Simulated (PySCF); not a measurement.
# Timings for C2H7FZn: PBE, CCSD(T) and more

C2H7FZn has 11 atoms, and is taken here as neutral and with spin multiplicity 1. A run at the CCSD(T)/def2-TZVP level (183 basis functions) finished in 9.4 min in PySCF, on 2 threads of an Intel Xeon 6975P-C (Granite Rapids). Every run below took under ten minutes.

Neighbour distances: Zn–F 2.08 Å, Zn–C 1.94 to 2.13 Å, Zn–H 1.83 Å, C–H 1.09 to 1.10 Å. The geometry comes from a search for a transition state. Single points, run with PySCF 2.14.0. Settings: density fitting. Each one ran with 2 threads of an Intel Xeon 6975P-C (Granite Rapids).

| Method | Basis | Energy (hartree) | Correlation energy (hartree) | HOMO–LUMO gap (eV) | Dipole (D) | Wall time | Notes |
| --- | --- | --- | --- | --- | --- | --- | --- |
| PBE-D4 | def2-TZVPP (255 functions) | −1959.24736 | – | 5.62 | 2.17 | 16 s |  |
| SVWN5 | def2-TZVPP (255 functions) | −1955.43695 | – | 5.67 | 2.25 | 11 s |  |
| r²SCAN-D4 | def2-TZVPP (255 functions) | −1959.61695 | – | 6.29 | 2.21 | 27 s |  |
| B3LYP-D4 | def2-TZVPP (255 functions) | −1959.78930 | – | 7.14 | 2.26 | 13 s |  |
| PBE0-D4 | def2-TZVPP (255 functions) | −1959.27694 | – | 7.67 | 2.28 | 11 s |  |
| ωB97M-V | def2-TZVPP (255 functions) | −1959.53538 | – | 11.21 | 2.24 | 61 s |  |
| B2PLYP | def2-TZVPP (255 functions) | −1959.40220 | – | – | – | 14 s | 8 frozen orbitals |
| MP2 | def2-TZVPP (255 functions) | −1958.57718 | −1.49972 | – | – | 3.6 s | 8 frozen orbitals |
| CCSD(T) | def2-TZVP (183 functions) | −1958.37539 | −1.30192 | – | – | 9.4 min | 8 frozen orbitals |

On like hardware and at like settings, ωB97M-V/def2-TZVPP took about 3.9 times as long as PBE-D4/def2-TZVPP, B2PLYP/def2-TZVPP about 0.88 times and MP2/def2-TZVPP about 0.23 times. A ratio under one can come from fewer iterations or a quieter host. No ratio to PBE-D4/def2-TZVPP is drawn for CCSD(T)/def2-TZVP, since the runs differ in settings.

The CCSD(T)/def2-TZVP run was launched with `python input.py`.

Each time is the wall time of a single run on a host shared with other jobs, which makes it rough. Results belong to these settings; their convergence is not shown here.
